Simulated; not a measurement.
# CBrF3: results and run times by method

CBrF3 (SMILES F[Br+][C-](F)F) has 5 atoms, and is taken here as neutral and with spin multiplicity 1. A run at the CCSD(T)/def2-SVP level (88 basis functions) took 24 s, on 1 thread of an AMD EPYC (Zen 3). Every run below took under a minute.

Neighbour distances: Br–F 1.90 Å, C–Br 1.91 Å, C–F 1.28 Å. Single points, run with an electronic-structure code. Hardware for each run: 1 thread of an AMD EPYC (Zen 3).

| Method | Basis | Energy (hartree) | Correlation energy (hartree) | HOMO–LUMO gap (eV) | Dipole (D) | Wall time | Notes |
| --- | --- | --- | --- | --- | --- | --- | --- |
| PBE0 | def2-TZVPD (214 functions) | −2911.19440 | – | 5.00 | 5.19 | 37 s | also forces |
| MP2 | def2-TZVPP (172 functions) | −2909.78057 | −1.19766 | – | – | 20 s | 13 frozen orbitals |
| CCSD(T) | def2-SVP (88 functions) | −2908.79067 | −0.96295 | – | – | 24 s | 13 frozen orbitals |

No ratio to PBE0/def2-TZVPD is drawn for MP2/def2-TZVPP or CCSD(T)/def2-SVP, since the runs differ in settings. A busy host probably lengthened the run of MP2/def2-TZVPP.

Another geometry was used too. Neighbour distances: Br–F 2.08 Å, C–Br 1.76 Å, C–F 1.31 Å. Single point, computed with an electronic-structure code. Settings: def2-SVP (88 functions); no search from other starts. r²SCAN-D4 took 5.7 s on 1 thread of an AMD EPYC (Zen 3). Result: energy −2910.89123 hartree.

The CCSD(T)/def2-SVP run was launched with `dft run input.yaml --threads 1 --pin off --max-ram 2610MiB --events-out events.jsonl --progress --plain --runs-dir runs`.

Each time is the wall time of a single run on a shared host, where other jobs can slow it. The times of the program are those of a development build of December 2026. Unless noted, its times include a search for a lower state from other starts. The results hold for the settings shown, and need not be converged.
